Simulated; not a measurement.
Timings for Nb2O5: PBE, HSE06 and more

The system is a crystal of composition Nb2O5. A run at the HSE06 level (14 atoms, 2×4×2 k mesh) took 31 s, on one NVIDIA H100 GPU and 2 threads of an AMD EPYC 7R13 (Zen 3).

Cell: 14 atoms, space group P2_1/m, edges of 6.658, 3.792 and 6.839 Å, angles of 90°, 90.4° and 90°, 12.33 Å³ per atom. Single points with forces, stress and bands on a path, run with an electronic-structure code. Settings: no spin polarisation. Hardware for each run: one NVIDIA H100 GPU and 2 threads of an AMD EPYC 7R13 (Zen 3).

Method  Basis        k mesh  Gap (eV)  Pressure (GPa)  Largest force (eV/Å)  Wall time  Notes
PBE     PAW, 420 eV  4×6×4   2.67      5.8             0.312                 11 s       also fields on a grid
r²SCAN  PAW, 500 eV  4×6×4   3.06      1.3             0.085                 5.5 s
HSE06   PAW, 420 eV  2×4×2   4.10      −1.8            0.945                 31 s
PBE0    PAW, 420 eV  2×4×2   4.86      −1.9            0.944                 30 s

No ratio to PBE is drawn for r²SCAN, HSE06 or PBE0, since the runs differ in settings.

Starting cell: 14 atoms, space group P2_1/m, edges of 6.803, 3.857 and 7.826 Å, angles of 90°, 90.1° and 90°, 14.67 Å³ per atom. Relaxations of cell and atoms, run with an electronic-structure code. Settings: a 4×6×4 k mesh; no spin polarisation.

Method  Basis                         Relaxed volume (Å³/atom)  Gap (eV)  Wall time  Hardware
PBE     PAW (an earlier set), 420 eV  14.32                     2.80      19 s       8 threads, Intel Xeon Platinum 8488C (Sapphire Rapids)
r²SCAN  PAW (an earlier set), 500 eV  12.94                     3.20      25 s       8 threads, AMD EPYC 9R45 (Zen 5)

No cost ratio is given, since the runs differ in hardware and settings.

The r²SCAN (relaxation) run was launched with:
    dft run input.yaml --threads 8 --pin off --max-ram 22528MiB --backend cpu --events-out ev --progress --plain --runs-dir out

Times are wall-clock times, each measured once on a host shared with other jobs, which makes it rough. Other jobs may have used the GPU too. The times of the program are those of a development build of December 2026. Gaps are read on the k mesh, which can miss the band edges. The results hold for the settings shown, and need not be converged.
